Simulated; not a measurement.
# How long does CCSD(T) take for C2H6BClSi?

C2H6BClSi (SMILES ClBC1C[SiH2]1) has 11 atoms, and is taken here as neutral and with spin multiplicity 1. A run at the CCSD(T)/def2-TZVPP level (261 basis functions) took 2.3 min, on 4 threads of an Arm Neoverse V1. Every run below took under five minutes.

Neighbour distances include: B–Cl 1.77 Å, Si–C 1.84 to 1.91 Å, C–C 1.53 Å, B–C 1.50 Å. Single points, computed with an electronic-structure code. Each one ran with 4 threads of an Arm Neoverse V1.

| Method | Basis | Energy (hartree) | Correlation energy (hartree) | HOMO–LUMO gap (eV) | Dipole (D) | Wall time | Notes |
| --- | --- | --- | --- | --- | --- | --- | --- |
| PBE-D4 | def2-TZVPP (261 functions) | −853.95064 | – | 4.53 | 2.45 | 2.9 s | also forces |
| r²SCAN-D4 | def2-TZVPP (261 functions) | −854.31456 | – | 5.01 | 2.50 | 6.0 s | also forces |
| B3LYP-D4 | def2-TZVPP (261 functions) | −854.49291 | – | 6.06 | 2.51 | 6.0 s | also forces |
| PBE0-D4 | def2-TZVPP (261 functions) | −854.03591 | – | 6.45 | – | 3.5 s |  |
| ωB97X-V | def2-TZVPP (261 functions) | −854.29331 | – | 10.71 | – | 9.0 s |  |
| B2PLYP | def2-TZVPP (261 functions) | −854.07914 | – | – | – | 6.5 s | 13 frozen orbitals |
| MP2 | def2-QZVPP (491 functions) | −853.24371 | −0.80857 | – | – | 25 s | 13 frozen orbitals |
| CCSD(T) | def2-TZVPP (261 functions) | −853.25133 | −0.84242 | – | – | 2.3 min | 13 frozen orbitals |

At the same numerical settings on the same kind of machine, r²SCAN-D4/def2-TZVPP took about 2.1 times as long as PBE-D4/def2-TZVPP, and B3LYP-D4/def2-TZVPP about 2.1 times. No ratio to PBE-D4/def2-TZVPP is drawn for the other higher levels, since the runs differ in settings.

The CCSD(T)/def2-TZVPP run was launched with `dft run in.yaml --threads 4 --pin off --events-out ev --progress --plain --max-ram 10444MiB`.

Each time is the wall time of a single run on a host shared with other jobs, which makes it rough. The program was a development build of December 2026, and later builds may differ in speed. Unless noted, its times include a search for a lower state from other starts. Results belong to these settings; their convergence is not shown here.
